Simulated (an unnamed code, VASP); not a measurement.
# LaN at 3 levels of theory: results, times and hardware

The system is a periodic cell of composition LaN. A run at the HSE06 level (8 atoms, 2×3×2 k mesh) finished in 91 s in the unnamed code, on 2 threads of an Arm Neoverse V1.

Starting cell: 8 atoms, edges of 10.516, 3.709 and 3.709 Å, angles of 90°, 18.08 Å³ per atom. Relaxation of cell and atoms, run with the unnamed code. Settings: plane waves to 500 eV with PAW; a 2×6×6 k mesh; no spin polarisation. r²SCAN+rVV10 took 2.3 min on 2 threads of an AMD EPYC 7R13 (Zen 3). Result: relaxed volume 18.51 Å³/atom, gap 0.20 eV.

The cell is the same as at the start above. Single point with forces and stress, run with VASP 6.6.1. Settings: plane waves to 600 eV with PAW (La, N); a 2×6×6 k mesh; no spin polarisation; PBEsol with 1 MPI rank on an Intel Xeon. Result: gap 0.14 eV, pressure −0.2 GPa.

Another cell: 8 atoms, space group Pnma, edges of 7.854, 3.740 and 5.642 Å, angles of 90°, 20.72 Å³ per atom. Single point with forces, stress, DOS, Bader charges, populations and fields on a grid, run with the unnamed code. Settings: plane waves to 420 eV with PAW; a 2×3×2 k mesh; no spin polarisation. HSE06 took 91 s on 2 threads of an Arm Neoverse V1. Result: no gap, pressure −15.1 GPa, largest force 2.686 eV/Å.

The forces show that the atoms are well away from equilibrium.

The HSE06 run was launched with `dft run input.yaml --threads 2 --pin off --max-ram 5120MiB --backend cpu --events-out ev --progress --plain --runs-dir out`.

Times are wall-clock times, each measured once on a shared host, where other jobs can slow it. The times of the unnamed code are those of a development build of December 2026. Gaps are read on the k mesh, which can miss the band edges. The 2×3×2 mesh is coarse, and a denser one would cost more. Results belong to these settings; their convergence is not shown here.
